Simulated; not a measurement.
# Timings for C2H4Mg: PBE, CCSD(T) and more

C2H4Mg (SMILES C=[CH][MgH]) has 7 atoms, and is taken here as neutral and with spin multiplicity 1. A run at the CCSD(T)/def2-TZVPP level (150 basis functions) needed 27 s, on 2 threads of an Intel Xeon Platinum 8259CL (Cascade Lake).

Neighbour distances: Mg–C 2.07 Å, C–C 1.34 Å, Mg–H 1.70 Å, C–H 1.09 Å. Single points, computed with an electronic-structure code. Settings: def2-TZVPP (150 functions). Each one ran with 2 threads of an Intel Xeon Platinum 8259CL (Cascade Lake).

| Method | Energy (hartree) | Correlation energy (hartree) | HOMO–LUMO gap (eV) | Wall time | Notes |
| --- | --- | --- | --- | --- | --- |
| PBE-D4 | −278.42919 | – | – | 2.1 s |  |
| r²SCAN-D4 | −278.58430 | – | – | 3.6 s |  |
| B3LYP-D4 | −278.70090 | – | – | 2.8 s |  |
| PBE0-D4 | −278.45774 | – | 6.34 | 2.7 s |  |
| ωB97M-V | −278.60741 | – | – | 7.5 s |  |
| CCSD(T) | −278.22884 | −0.58482 | – | 27 s | 3 frozen orbitals |

With matching settings and hardware, r²SCAN-D4 took about 1.7 times as long as PBE-D4, ωB97M-V about 3.6 times and CCSD(T) about 13 times.

The CCSD(T) run was launched with `dft run in.yaml --threads 2 --pin off --events-out ev --progress --plain --max-ram 4352MiB`.

Each time is the wall time of a single run on a host shared with other jobs, which makes it rough. The program was a development build of December 2026, and later builds may differ in speed. Unless noted, its times include a search for a lower state from other starts. Results belong to these settings; their convergence is not shown here.
